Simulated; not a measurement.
# AlH2ClF: results and run times by method

AlH2ClF has 5 atoms, and is taken here as neutral and with spin multiplicity 2. A geometry optimisation at the PBE0/def2-SVP level (60 basis functions) took 17 s, on 1 thread of an Arm Neoverse V1. Every run below took under a minute.

Neighbour distances at the start: Al–F 1.68 Å, Al–H 1.58 Å. No bond of normal length joins AlH2F and Cl, which come within 2.70 Å. Geometry optimisation, run with an electronic-structure code. Settings: def2-SVP (60 functions); unrestricted. PBE0 took 17 s on 1 thread of an Arm Neoverse V1. Result: energy −802.99428 hartree, dipole 2.06 D.

Neighbour distances at the start: Al–F 1.68 Å, Al–H 1.58 Å. No bond of normal length joins AlH2F and Cl, which come within 2.70 Å. Geometry optimisation, computed with an electronic-structure code. Settings: def2-SVP (60 functions); unrestricted. r²SCAN-D4 took 42 s on 2 threads of an Arm Neoverse V2. Result: energy −803.26091 hartree, dipole 2.16 D.

The PBE0 run was launched with `dft run input.yaml --threads 1 --pin off --max-ram 2048MiB --backend cpu --events-out ev --progress --plain --runs-dir out`.

Each time is the wall time of a single run on a shared host, where other jobs can slow it. The program was a development build of December 2026, and later builds may differ in speed. Unless noted, its times include a search for a lower state from other starts. The results hold for the settings shown, and need not be converged.
